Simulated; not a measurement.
# The cost of calculations on GaNH6S

GaNH6S has 9 atoms, and is taken here as neutral and with spin multiplicity 1. A geometry optimisation at the r²SCAN-D4/def2-SVP level (94 basis functions) took 15 s, on 2 threads of an Intel Xeon 6975P-C (Granite Rapids). Every run below took under a minute.

Neighbour distances at the start: Ga–S 2.26 Å, Ga–H 1.55 Å, S–H 1.35 Å, N–H 1.02 to 1.04 Å. No bond of normal length joins GaH3S and NH3, which come within 2.61 Å. Geometry optimisation, computed with an electronic-structure code. Settings: def2-SVP (94 functions). r²SCAN-D4 took 15 s on 2 threads of an Intel Xeon 6975P-C (Granite Rapids). Result: energy −2380.97740 hartree, dipole 5.59 D.

Neighbour distances at the start: Ga–S 2.27 Å, Ga–H 1.57 Å, S–H 1.36 Å, N–H 1.03 to 1.04 Å. No bond of normal length joins GaH3S and NH3, which come within 2.61 Å. Geometry optimisation, computed with an electronic-structure code. Settings: def2-SVP (94 functions). PBE took 23 s on 2 threads of an Intel Xeon Platinum 8488C (Sapphire Rapids). Result: energy −2380.49525 hartree, dipole 5.31 D.

The r²SCAN-D4 run was launched with `dft run input.yaml --threads 2 --pin off --max-ram 3072MiB --backend cpu --events-out ev --progress --plain --runs-dir out`.

Times are wall-clock times, each measured once on a shared host, where other jobs can slow it. The times of the program are those of a development build of December 2026. Unless noted, its times include a search for a lower state from other starts. Results belong to these settings; their convergence is not shown here.
